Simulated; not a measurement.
# How long does r²SCANh take for Si2PH9O?

Si2PH9O has 13 atoms, and is taken here as neutral and with spin multiplicity 1. A geometry optimisation at the r²SCANh/def2-SVP level (113 basis functions) finished in 41 s, on 4 threads of an Arm Neoverse V1. Every run below took under a minute.

Neighbour distances at the start: Si–O 1.65 to 1.66 Å, P–H 1.42 Å, Si–H 1.47 to 1.49 Å. No bond of normal length joins Si2H6O and PH3, which come within 1.87 Å. Geometry optimisation, run with an electronic-structure code. Settings: def2-SVP (113 functions). r²SCANh took 41 s on 4 threads of an Arm Neoverse V1. Result: energy −1000.53005 hartree, dipole 0.70 D.

Neighbour distances at the start: Si–O 1.69 to 1.70 Å, P–H 1.43 to 1.44 Å, Si–H 1.50 to 1.51 Å. No bond of normal length joins Si2H6O and PH3, which come within 2.21 Å. Geometry optimisation, run with an electronic-structure code. Settings: cc-pVDZ (113 functions). PBE-D4 took 18 s on 4 threads of an Arm Neoverse V2. Result: energy −1000.43865 hartree, dipole 1.36 D.

The r²SCANh/def2-SVP run was launched with `dft run input.yaml --threads 4 --pin off --max-ram 5120MiB --backend cpu --events-out ev --progress --plain --runs-dir out`.

Times are wall-clock times, each measured once on a shared host, where other jobs can slow it. The program was a development build of December 2026, and later builds may differ in speed. Unless noted, its times include a search for a lower state from other starts. Results belong to these settings; their convergence is not shown here.
